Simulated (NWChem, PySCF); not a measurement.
# What PBE and CCSD(T) cost for Si2HCl3F2

Si2HCl3F2 (SMILES F[Si](F)(Cl)[SiH](Cl)Cl) has 8 atoms, and is taken here as neutral and with spin multiplicity 1. A run at the CCSD(T)/6-31G* level (120 basis functions) took 3.1 min in PySCF, on 1 thread of an Arm Neoverse V1.

Neighbour distances: Si–Cl 2.02 to 2.04 Å, Si–Si 2.34 Å, Si–F 1.58 Å, Si–H 1.48 Å. Single points, run with PySCF 2.14.0. Settings: 6-31G* (120 functions). Hardware for each run: 1 thread of an Arm Neoverse V1.

| Method | Energy (hartree) | Correlation energy (hartree) | HOMO–LUMO gap (eV) | Dipole (D) | Wall time | Notes |
| --- | --- | --- | --- | --- | --- | --- |
| PBE | −2158.99095 | – | 5.74 | 1.20 | 49 s |  |
| revPBE | −2159.58890 | – | 5.81 | 1.21 | 49 s |  |
| TPSS | −2160.15813 | – | 6.08 | 1.24 | 93 s |  |
| r²SCAN | −2159.83447 | – | 6.35 | 1.30 | 92 s |  |
| B3LYP | −2160.11924 | – | 7.50 | 1.29 | 48 s |  |
| PBE0 | −2159.16941 | – | 7.87 | 1.32 | 47 s |  |
| CCSD(T) | −2156.96785 | −0.94715 | – | – | 3.1 min | 27 frozen orbitals |

At the same numerical settings on the same kind of machine, r²SCAN took about 1.9 times as long as PBE, PBE0 about as long and CCSD(T) about 3.8 times.

The geometry is the same as above. Single points with forces, run with NWChem 7.3.0. Each one ran with 1 thread of an Intel Xeon 6975P-C (Granite Rapids).

| Method | Basis | Energy (hartree) | Correlation energy (hartree) | HOMO–LUMO gap (eV) | Dipole (D) | Notes |
| --- | --- | --- | --- | --- | --- | --- |
| BLYP | 6-31G* (120 functions) | −2159.99697 | – | 5.81 | 1.18 |  |
| HF | 3-21G (85 functions) | −2145.30785 | – | 13.96 | 2.62 |  |
| B3LYP | 6-31G* (127 functions) | −2160.13506 | – | 7.49 | 1.27 | Cartesian functions |
| MP2 | 3-21G (85 functions) | −2145.77416 | −0.46631 | – | – | 27 frozen orbitals |

No ratio to BLYP/6-31G* is drawn for B3LYP/6-31G* or MP2/3-21G, since the runs differ in settings.

The CCSD(T)/6-31G* run was launched with `OMP_NUM_THREADS=1 python job.py`.

Each time is the wall time of a single run on a host shared with other jobs, which makes it rough. Results belong to these settings; their convergence is not shown here.
